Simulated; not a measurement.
# AlNHO: results and run times by method

AlNHO (SMILES [NH-][Al+][O-]) has 4 atoms, and is taken here with a charge of −1 and with spin multiplicity 3, which need not be its ground state. A run at the PBE0/def2-TZVPD level (129 basis functions) needed 6.0 s, on 2 threads of an Arm Neoverse V2.

Neighbour distances: Al–O 1.63 Å, Al–N 1.71 Å, N–H 1.01 Å. Single point, computed with an electronic-structure code. Settings: def2-TZVPD (129 functions); unrestricted. PBE0 took 6.0 s on 2 threads of an Arm Neoverse V2. Result: energy −372.76628 hartree.

Another geometry was used too. Neighbour distances: Al–O 1.60 Å, Al–N 1.73 Å, N–H 1.02 Å. Single point, computed with an electronic-structure code. Settings: def2-SVPD (75 functions); unrestricted; no search from other starts. r²SCAN-D4 took 1.7 s on 2 threads of an Arm Neoverse V2. Result: energy −372.70149 hartree.

The PBE0/def2-TZVPD run was launched with `dft run input.yaml --threads 2 --pin off --max-ram 4350MiB --events-out events.jsonl --progress --plain --runs-dir runs`.

Times are wall-clock times, each measured once on a host shared with other jobs, which makes it rough. The program was a development build of December 2026, and later builds may differ in speed. Unless noted, its times include a search for a lower state from other starts. Results belong to these settings; their convergence is not shown here.
